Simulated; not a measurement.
# Timings for NaGeH: PBE, full CI and more

NaGeH has 3 atoms, and is taken here as neutral and with spin multiplicity 1. A run at the full CI/cc-pVDZ level (50 basis functions) took 76 s, on 1 thread of an Arm Neoverse V1. Every run below took under five minutes.

Neighbour distances: Na–Ge 2.89 Å, Ge–H 1.61 Å. The geometry need not be a minimum. Single points, run with an electronic-structure code. Each run used 1 thread of an Arm Neoverse V1.

| Method | Basis | Energy (hartree) | Correlation energy (hartree) | Wall time | Notes |
| --- | --- | --- | --- | --- | --- |
| PBE | cc-pVDZ (50 functions) | −2239.38371 | – | 11 s | unrestricted |
| revPBE | cc-pVDZ (50 functions) | −2239.61929 | – | 12 s | unrestricted |
| r²SCAN | cc-pVDZ (50 functions) | −2239.77256 | – | 47 s | unrestricted |
| HF | cc-pVDZ (50 functions) | −2237.73506 | – | 2.8 s | unrestricted |
| B3LYP | cc-pVDZ (50 functions) | −2239.88068 | – | 12 s | unrestricted |
| PBE0 | cc-pVDZ (50 functions) | −2239.45086 | – | 13 s | unrestricted |
| ωB97M-V | cc-pVDZ (50 functions) | −2239.67932 | – | 47 s | unrestricted |
| B2PLYP | cc-pVDZ (50 functions) | −2239.27589 | – | 12 s | 19 frozen orbitals; unrestricted |
| MP2 | cc-pVDZ (50 functions) | −2237.80732 | −0.07230 | 7.0 s | 19 frozen orbitals; unrestricted; density fitting; also forces |
| RPA@PBE | cc-pVDZ (50 functions) | −2237.88612 | −0.17576 | 16 s | 19 frozen orbitals; unrestricted |
| FIC-NEVPT4(SD)(4,8) | STO-3G (28 functions) | −2212.10446 | – | 1.5 s |  |
| CCSD(T) | cc-pVDZ (50 functions) | −2237.83398 | −0.09892 | 21 s | 19 frozen orbitals; unrestricted |
| CCSDT | cc-pVDZ (50 functions) | −2237.83276 | −0.11472 | 8.0 s | 19 frozen orbitals; also forces |
| CCSDT(Q) | cc-pVDZ (50 functions) | −2237.83305 | −0.11502 | 4.1 s | 19 frozen orbitals |
| CCSDTQ | cc-pVDZ (50 functions) | −2237.83312 | −0.11509 | 27 s | 19 frozen orbitals |
| full CI | cc-pVDZ (50 functions) | −2237.83313 | – | 76 s | 19 frozen orbitals |

At the same numerical settings on the same kind of machine, full CI/cc-pVDZ took about 19 times as long as CCSDT(Q)/cc-pVDZ. ⟨S²⟩ of the unrestricted determinant reaches 0.91, against 0.00 for a pure spin state. The T1 diagnostic reaches 0.055, so coupled cluster is less dependable here than usual.

The full CI/cc-pVDZ run was launched with `dft run in.yaml --threads 1 --pin off --events-out ev --progress --plain --max-ram 2393MiB`.

Times are wall-clock times, each measured once on a shared host, where other jobs can slow it. The program was a development build of December 2026, and later builds may differ in speed. Unless noted, its times include a search for a lower state from other starts. The results hold for the settings shown, and need not be converged.
